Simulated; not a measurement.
How long does r²SCAN take for GaSiPH2F2?

GaSiPH2F2 has 7 atoms, and is taken here as neutral and with spin multiplicity 1. A run at the r²SCAN-D4/def2-SVP level (106 basis functions) needed 1.3 s, on 2 threads of an Intel Xeon 6975P-C (Granite Rapids). Every run below took under ten seconds.

Neighbour distances: Ga–F 1.98 Å, Si–P 2.14 Å, P–F 1.82 Å, Si–H 1.47 Å. No bond of normal length joins SiPH2F and GaF, which come within 2.18 Å. Single points, computed with an electronic-structure code. Hardware for each run: 2 threads of an Intel Xeon 6975P-C (Granite Rapids).

Method     Basis                     Energy (hartree)  HOMO–LUMO gap (eV)  Wall time  Notes
r²SCAN-D4  def2-SVP (106 functions)  −2755.84581       0.81                1.3 s      no search from other starts
HF         STO-3G (48 functions)     −2720.48048       –                   1.2 s

No cost ratio is given, since the runs differ in settings.

The r²SCAN-D4/def2-SVP run was launched with:
    dft run input.yaml --threads 2 --pin off --max-ram 4350MiB --events-out events.jsonl --progress --plain --runs-dir runs

Times are wall-clock times, each measured once on a shared host, where other jobs can slow it. The times of the program are those of a development build of December 2026. Unless noted, its times include a search for a lower state from other starts. The results hold for the settings shown, and need not be converged.
